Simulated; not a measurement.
# The cost of calculations on CH6AlLiOSi

CH6AlLiOSi has 11 atoms, and is taken here as neutral and with spin multiplicity 1. A run at the r²SCAN-D4/def2-SVP level (103 basis functions) took 1.6 s, on 2 threads of an Intel Xeon Platinum 8375C (Ice Lake). Every run below took under ten seconds.

Neighbour distances include: Al–Si 2.40 Å, Si–O 1.89 Å, Al–O 1.76 Å, Al–C 2.00 Å. Single points, computed with an electronic-structure code. Hardware for each run: 2 threads of an Intel Xeon Platinum 8375C (Ice Lake).

| Method | Basis | Energy (hartree) | Wall time | Notes |
| --- | --- | --- | --- | --- |
| r²SCAN-D4 | def2-SVP (103 functions) | −656.07626 | 1.6 s | no search from other starts |
| HF | STO-3G (39 functions) | −646.75566 | 0.18 s |  |

No ratio is drawn from the two times, since the runs differ in settings.

The r²SCAN-D4/def2-SVP run was launched with `dft run input.yaml --threads 2 --pin off --max-ram 4350MiB --events-out events.jsonl --progress --plain --runs-dir runs`.

Each time is the wall time of a single run on a shared host, where other jobs can slow it. The program was a development build of December 2026, and later builds may differ in speed. Unless noted, its times include a search for a lower state from other starts. Results belong to these settings; their convergence is not shown here.
